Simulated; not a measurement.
Timings for BeZnSe2: PBE, HSE06 and more

The system is a crystal of composition BeZnSe2. A run at the HSE06 level (16 atoms, 4×2×2 k mesh) took 1.9 min, on 8 threads of an AMD EPYC 9R45 (Zen 5).

Starting cell: 16 atoms, space group Cm, edges of 6.634, 6.634 and 7.660 Å, angles of 90°, 106.8° and 99.6°, 19.86 Å³ per atom. Relaxations of cell and atoms, run with an electronic-structure code. Settings: a 4×4×4 k mesh; no spin polarisation.

Method  Basis        Relaxed volume (Å³/atom)  Gap (eV)  Wall time  Hardware
PBE     PAW, 420 eV  20.26                     2.27      7.3 min    4 threads, Arm Neoverse N1
PBEsol  PAW, 420 eV  19.38                     2.37      83 s       4 threads, Intel Xeon 6975P-C (Granite Rapids)
r²SCAN  PAW, 500 eV  19.74                     3.01      3.8 min    4 threads, Intel Xeon at 2.7 GHz

No ratio to PBE is drawn for r²SCAN, since the runs differ in hardware and settings.

Another cell: 16 atoms, space group Cm, edges of 6.568, 6.619 and 7.582 Å, angles of 90°, 106.8° and 99.2°, 19.45 Å³ per atom. Single points with forces, stress and bands on a path, run with an electronic-structure code. Settings: plane waves to 420 eV with PAW; no spin polarisation.

Method  k mesh  Gap (eV)  Pressure (GPa)  Largest force (eV/Å)  Wall time  Hardware
PBEsol  6×4×4   2.36      0.0             0.001                 46 s       4 threads, Intel Xeon 6975P-C (Granite Rapids)
HSE06   4×2×2   3.51      1.9             0.146                 1.9 min    8 threads, AMD EPYC 9R45 (Zen 5)

No cost ratio is given, since the runs differ in hardware and settings.

The HSE06 run was launched with:
    dft run input.yaml --threads 8 --pin off --max-ram 20480MiB --backend cpu --events-out ev --progress --plain --runs-dir out

Each time is the wall time of a single run on a shared host, where other jobs can slow it. The program was a development build of December 2026, and later builds may differ in speed. Gaps are read on the k mesh, which can miss the band edges. Results belong to these settings; their convergence is not shown here.
